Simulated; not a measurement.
# Timings for C5H8BrF: r²SCAN, CCSD(T) and more

C5H8BrF (SMILES CC1(Br)CCC1F) has 15 atoms, and is taken here as neutral and with spin multiplicity 1. A run at the CCSD(T)/def2-SVP level (156 basis functions) needed 58 s, on 4 threads of an Arm Neoverse V2. Every run below took under a minute.

Neighbour distances: C–Br 1.98 Å, C–F 1.37 Å, C–C 1.51 to 1.55 Å, C–H 1.10 Å. Single points, run with an electronic-structure code. Hardware for each run: 4 threads of an Arm Neoverse V2.

| Method | Basis | Energy (hartree) | Correlation energy (hartree) | Wall time | Notes |
| --- | --- | --- | --- | --- | --- |
| MP2 | def2-TZVPP (346 functions) | −2867.31660 | −1.37516 | 11 s | 15 frozen orbitals |
| CCSD(T) | def2-SVP (156 functions) | −2866.49299 | −1.20309 | 58 s | 15 frozen orbitals |

No ratio is drawn from the two times, since the runs differ in settings.

Another geometry was used too. Neighbour distances: C–Br 1.97 Å, C–F 1.37 Å, C–C 1.51 to 1.54 Å, C–H 1.09 Å. Single point, run with an electronic-structure code. Settings: def2-SVP (156 functions); no search from other starts. r²SCAN-D4 took 2.3 s on 4 threads of an Arm Neoverse V2. Result: energy −2868.62635 hartree.

The CCSD(T)/def2-SVP run was launched with `dft run input.yaml --threads 4 --pin off --max-ram 7830MiB --events-out events.jsonl --progress --plain --runs-dir runs`.

Times are wall-clock times, each measured once on a host shared with other jobs, which makes it rough. The times of the program are those of a development build of December 2026. Unless noted, its times include a search for a lower state from other starts. The results hold for the settings shown, and need not be converged.
